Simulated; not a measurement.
# Timings for Si2NF: PBE0 and CCSD(T)

Si2NF (SMILES F[Si][N][Si]) has 4 atoms, and is taken here as neutral and with spin multiplicity 3, which need not be its ground state. A run at the CCSD(T)/def2-TZVPP level (146 basis functions) finished in 78 s, on 1 thread of an Arm Neoverse V2.

Neighbour distances: Si–F 1.63 Å, Si–N 1.63 Å. Single points, computed with an electronic-structure code. Settings: unrestricted. Hardware for each run: 1 thread of an Arm Neoverse V2.
- PBE0 (def2-TZVPD, 163 functions; also forces): 12 s; energy −733.23593 hartree, dipole 1.15 D
- CCSD(T) (def2-TZVPP, 146 functions; 12 frozen orbitals): 78 s; energy −732.48564 hartree, correlation energy −0.65562 hartree

No cost ratio is given, since the runs differ in settings. ⟨S²⟩ of the unrestricted determinant reaches 2.19, against 2.00 for a pure spin state.

The CCSD(T)/def2-TZVPP run was launched with `dft run input.yaml --threads 1 --pin off --max-ram 2610MiB --events-out events.jsonl --progress --plain --runs-dir runs`.

Times are wall-clock times, each measured once on a host shared with other jobs, which makes it rough. The program was a development build of December 2026, and later builds may differ in speed. Unless noted, its times include a search for a lower state from other starts. Results belong to these settings; their convergence is not shown here.
